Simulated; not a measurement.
# The cost of calculations on Si9PH16

Si9PH16 has 26 atoms, and is taken here with a charge of +1 and with spin multiplicity 1. A run at the MP2/def2-SVP level (260 basis functions) needed 15 s, on 4 threads of an Arm Neoverse V1, building on an earlier run. Every run below took under a minute.

Neighbour distances: Si–P 2.30 Å, Si–Si 2.35 to 2.36 Å, P–H 1.42 Å, Si–H 1.49 to 1.50 Å. Single points, run with an electronic-structure code. Settings: no search from other starts. Each one ran with 4 threads of an Arm Neoverse V1.

| Method | Basis | Energy (hartree) | Correlation energy (hartree) | HOMO–LUMO gap (eV) | Wall time | Notes |
| --- | --- | --- | --- | --- | --- | --- |
| PBE-D4 | def2-TZVP (466 functions) | −2954.88293 | – | 4.48 | 22 s | started from an earlier run |
| revPBE-D4 | def2-TZVP (466 functions) | −2955.85022 | – | 4.52 | 22 s | started from an earlier run |
| r²SCAN-D4 | def2-TZVP (466 functions) | −2956.10606 | – | 4.88 | 45 s | started from an earlier run; also forces |
| HF | def2-TZVP (466 functions) | −2950.39652 | – | 11.56 | 47 s | started from an earlier run |
| B3LYP-D4 | 6-31G (162 functions) | −2956.09837 | – | 6.28 | 8.5 s |  |
| PBE0-D4 | def2-TZVP (466 functions) | −2955.17779 | – | 6.25 | 53 s | started from an earlier run |
| MP2 | def2-SVP (260 functions) | −2950.35464 | −0.98479 | – | 15 s | 50 frozen orbitals; started from an earlier run |

No ratio to PBE-D4/def2-TZVP is drawn for the higher levels, because of different settings or a start from an earlier run.

The MP2/def2-SVP run was launched with `dft run in.yaml --threads 4 --pin off --events-out ev --progress --plain --max-ram 6963MiB`.

Each time is the wall time of a single run on a host shared with other jobs, which makes it rough. The times of the program are those of a development build of December 2026. Results belong to these settings; their convergence is not shown here.
